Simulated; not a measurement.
How long does CCSD(T) take for C6H6BBr?

C6H6BBr (SMILES Bc1ccccc1Br) has 14 atoms, and is taken here as neutral and with spin multiplicity 1. A run at the CCSD(T)/def2-SVP level (160 basis functions) took 2.9 min, on 2 threads of an Intel Xeon at 2.5 GHz (Skylake/Cascade Lake).

Neighbour distances include: C–Br 1.91 Å, C–C 1.39 to 1.42 Å, B–C 1.54 Å, C–H 1.09 Å. Single points, computed with an electronic-structure code. Each one ran with 2 threads of an Intel Xeon at 2.5 GHz (Skylake/Cascade Lake).

Method   Basis                       Energy (hartree)  Correlation energy (hartree)  Wall time  Notes
MP2      def2-TZVPP (349 functions)  −2829.19079       −1.31724                      61 s       16 frozen orbitals
CCSD(T)  def2-SVP (160 functions)    −2828.46137       −1.17946                      2.9 min    16 frozen orbitals

No ratio is drawn from the two times, since the runs differ in settings.

Another geometry was used too. Neighbour distances include: C–Br 1.91 Å, C–C 1.38 to 1.40 Å, B–C 1.55 Å, C–H 1.08 Å. Single point, run with an electronic-structure code. Settings: def2-SVP (160 functions); no search from other starts. r²SCAN-D4 took 7.8 s on 2 threads of an Intel Xeon at 2.5 GHz (Skylake/Cascade Lake). Result: energy −2830.57204 hartree, HOMO–LUMO gap 3.49 eV.

The CCSD(T)/def2-SVP run was launched with:
    dft run input.yaml --threads 2 --pin off --max-ram 5220MiB --events-out events.jsonl --progress --plain --runs-dir runs

Times are wall-clock times, each measured once on a host shared with other jobs, which makes it rough. The program was a development build of December 2026, and later builds may differ in speed. Unless noted, its times include a search for a lower state from other starts. The results hold for the settings shown, and need not be converged.
